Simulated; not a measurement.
# What PBE and PBE0 cost for Al3S3

Al3S3 has 6 atoms, and is taken here with a charge of +1 and with spin multiplicity 3, which need not be its ground state. A run at the PBE0-D4/def2-TZVP level (222 basis functions) finished in 12 s, on 4 threads of an Arm Neoverse V1.

Neighbour distances: Al–S 2.15 to 2.36 Å, Al–Al 2.75 Å. Single points, run with an electronic-structure code. Settings: def2-TZVP (222 functions); unrestricted; no search from other starts. Each run used 4 threads of an Arm Neoverse V1.
- PBE-D4 (started from an earlier run): 5.0 s; energy −1920.98633 hartree
- r²SCAN-D4 (started from an earlier run): 14 s; energy −1921.73792 hartree
- PBE0-D4: 12 s; energy −1921.14350 hartree

No ratio to PBE-D4 is drawn for r²SCAN-D4 or PBE0-D4, because of different settings or a start from an earlier run.

The PBE0-D4 run was launched with `dft run in.yaml --threads 4 --pin off --events-out ev --progress --plain --max-ram 8704MiB`.

Times are wall-clock times, each measured once on a shared host, where other jobs can slow it. The times of the program are those of a development build of December 2026. Results belong to these settings; their convergence is not shown here.
